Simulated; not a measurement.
The cost of calculations on Rb3F3

Rb3F3 has 6 atoms, and is taken here as neutral and with spin multiplicity 1. A run at the CCSD(T)/def2-SVP level (114 basis functions) took 20 s, on 4 threads of an Arm Neoverse V1, building on an earlier run. Every run below took under a minute.

Neighbour distances: Rb–Rb 4.52 Å, Rb–F 2.48 Å. Single points, run with an electronic-structure code. Settings: no search from other starts; core potential; started from an earlier run. Hardware for each run: 4 threads of an Arm Neoverse V1.

Method     Basis                      Energy (hartree)  Correlation energy (hartree)  HOMO–LUMO gap (eV)  Wall time  Notes
PBE-D4     def2-TZVP (192 functions)  −371.93030        –                             4.13                3.3 s      also forces
B97M-V     def2-TZVP (192 functions)  −372.15134        –                             4.66                15 s
r²SCAN-D4  def2-TZVP (192 functions)  −372.13747        –                             4.97                4.5 s
HSE06-D4   def2-TZVP (192 functions)  −371.90397        –                             5.75                3.1 s
PBE0-D4    def2-TZVP (192 functions)  −371.92123        –                             6.41                3.4 s
CCSD(T)    def2-SVP (114 functions)   −370.48730        −0.78583                      –                   20 s       3 frozen orbitals

No ratio to PBE-D4/def2-TZVP is drawn for the higher levels, since the runs differ in settings.

The CCSD(T)/def2-SVP run was launched with:
    dft run in.yaml --threads 4 --pin off --events-out ev --progress --plain --max-ram 3916MiB

Each time is the wall time of a single run on a host shared with other jobs, which makes it rough. The times of the program are those of a development build of December 2026. Results belong to these settings; their convergence is not shown here.
